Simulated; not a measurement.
# SnGeH6O at 2 levels of theory: results, times and hardware

SnGeH6O has 9 atoms, and is taken here as neutral and with spin multiplicity 1. A run at the r²SCAN-D4/def2-SVP level (102 basis functions) took 0.96 s, on 2 threads of an Intel Xeon 6975P-C (Granite Rapids). Every run below took under ten seconds.

Neighbour distances: Ge–O 1.72 Å, Sn–H 1.81 to 2.00 Å, O–H 0.96 Å. No bond of normal length joins GeHO, SnH3, H and H, which come within 0.80 Å. Single points, run with an electronic-structure code. Each run used 2 threads of an Intel Xeon 6975P-C (Granite Rapids).
- r²SCAN-D4 (def2-SVP, 102 functions; no search from other starts; core potential): 0.96 s; energy −2369.77899 hartree, HOMO–LUMO gap 2.86 eV
- HF (STO-3G, 56 functions): 0.34 s; energy −8092.17751 hartree

No ratio is drawn from the two times, since the runs differ in settings.

The r²SCAN-D4/def2-SVP run was launched with `dft run input.yaml --threads 2 --pin off --max-ram 4350MiB --events-out events.jsonl --progress --plain --runs-dir runs`.

Each time is the wall time of a single run on a host shared with other jobs, which makes it rough. The times of the program are those of a development build of December 2026. Unless noted, its times include a search for a lower state from other starts. The results hold for the settings shown, and need not be converged.
